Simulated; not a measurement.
# Timings for Ti14AlN16: LDA, r²SCAN and more

The system is a supercell of composition Ti14AlN16. A run at the r²SCAN level (31 atoms, 3×3×3 k mesh) finished in 16 s, on one NVIDIA H100 GPU and 2 threads of an AMD EPYC 7R13 (Zen 3).

Cell: 31 atoms, edges of 7.356 Å, angles of 109.5°, 9.88 Å³ per atom. Single points with forces, run with an electronic-structure code. Settings: a 3×3×3 k mesh; no spin polarisation. Each run used one NVIDIA H100 GPU and 2 threads of an AMD EPYC 7R13 (Zen 3).
- LDA (plane waves to 420 eV with PAW): 7.4 s; no gap, largest force 0.241 eV/Å
- PBEsol (plane waves to 420 eV with PAW): 15 s; no gap, largest force 0.176 eV/Å
- r²SCAN (plane waves to 500 eV with PAW): 16 s; no gap, largest force 0.203 eV/Å

No ratio to LDA is drawn for r²SCAN, since the runs differ in settings.

Each time is the wall time of a single run on a shared host, where other jobs can slow it. Other jobs may have used the GPU too. The times of the program are those of a development build of December 2026. Results belong to these settings; their convergence is not shown here.
